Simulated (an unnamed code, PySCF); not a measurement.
# NH2O: results and run times by method

NH2O has 4 atoms, and is taken here with a charge of −1 and with spin multiplicity 3, which need not be its ground state. A run at the CCSD(T)/jun-cc-pV(T+d)Z level (106 basis functions) needed 2.3 min in PySCF, on 1 thread of an Arm Neoverse V2.

Neighbour distances: N–O 1.34 Å, O–H 0.97 Å, N–H 1.03 Å. Single points, computed with PySCF 2.14.0 (with in-house routines). Settings: unrestricted.

| Method | Basis | Energy (hartree) | Correlation energy (hartree) | Wall time | Hardware | Notes |
| --- | --- | --- | --- | --- | --- | --- |
| PBE-D3(BJ) | ma-def2-TZVP (82 functions) | −130.95943 | – | 2.6 s | 1 thread, Arm Neoverse N1 | density fitting |
| HF | jun-cc-pV(T+d)Z (106 functions) | −130.36983 | – | 0.49 s | 1 thread, Arm Neoverse V2 | density fitting |
| B3LYP-D3(BJ) | ma-def2-TZVP (82 functions) | −131.09941 | – | 2.1 s | 1 thread, Arm Neoverse N1 | density fitting |
| PBE0-D3(BJ) | def2-TZVPD (95 functions) | −130.94791 | – | 2.6 s | 1 thread, Arm Neoverse N1 | density fitting |
| MP2 | jun-cc-pV(T+d)Z (106 functions) | −130.81049 | −0.44059 | 2.9 s | 1 thread, Arm Neoverse V2 | 2 frozen orbitals |
| CCSD(T) | jun-cc-pV(T+d)Z (106 functions) | −130.84541 | −0.47551 | 2.3 min | 1 thread, Arm Neoverse V2 | 2 frozen orbitals |

No ratio to PBE-D3(BJ)/ma-def2-TZVP is drawn for the higher levels, because of different hardware or settings or a very short run. The highest filled level lies above zero in at least one run, where the extra charge is then held only by the finite basis. MP2/jun-cc-pV(T+d)Z gives 93 % of the correlation energy of CCSD(T)/jun-cc-pV(T+d)Z.

Another geometry was used too. Neighbour distances: N–O 1.51 Å, O–H 0.97 Å, N–H 1.05 Å. Single point, run with the unnamed code. Settings: def2-SVPD (59 functions); unrestricted; no search from other starts. r²SCAN-D4 result: energy −130.82249 hartree.

The r²SCAN-D4/def2-SVPD run was launched with `dft run input.yaml --threads 1 --pin off --max-ram 2610MiB --events-out events.jsonl --progress --plain --runs-dir runs`.

Each time is the wall time of a single run on a host shared with other jobs, which makes it rough. The results hold for the settings shown, and need not be converged.
